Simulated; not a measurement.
# Timings for GaSiH4OCl3: r²SCAN, CCSD(T) and more

GaSiH4OCl3 (SMILES Cl[SiH2][OH+][GaH-]([Cl])[Cl]) has 10 atoms, and is taken here as neutral and with spin multiplicity 1. A run at the CCSD(T)/def2-SVP level (138 basis functions) needed 33 s, on 2 threads of an AMD EPYC 7R43 (Zen 3). Every run below took under a minute.

Neighbour distances include: Ga–Cl 2.18 to 2.19 Å, Ga–O 2.08 Å, Si–Cl 2.06 Å, Si–O 1.72 Å. Single points, run with an electronic-structure code. Each one ran with 2 threads of an AMD EPYC 7R43 (Zen 3).
- MP2 (def2-TZVPP, 303 functions; 30 frozen orbitals): 17 s; energy −3669.35953 hartree, correlation energy −1.16133 hartree
- CCSD(T) (def2-SVP, 138 functions; 30 frozen orbitals): 33 s; energy −3668.24416 hartree, correlation energy −0.96820 hartree

No ratio is drawn from the two times, since the runs differ in settings.

Another geometry was used too. Neighbour distances include: Ga–Cl 2.09 to 2.10 Å, Ga–O 2.24 Å, Si–Cl 2.00 Å, Si–O 1.67 Å. Single point, run with an electronic-structure code. Settings: def2-SVP (138 functions); no search from other starts. r²SCAN-D4 took 5.7 s on 2 threads of an AMD EPYC 7R43 (Zen 3). Result: energy −3671.80382 hartree, HOMO–LUMO gap 6.40 eV.

The CCSD(T)/def2-SVP run was launched with `dft run input.yaml --threads 2 --pin off --max-ram 6090MiB --events-out events.jsonl --progress --plain --runs-dir runs`.

Times are wall-clock times, each measured once on a shared host, where other jobs can slow it. The times of the program are those of a development build of December 2026. Unless noted, its times include a search for a lower state from other starts. The results hold for the settings shown, and need not be converged.
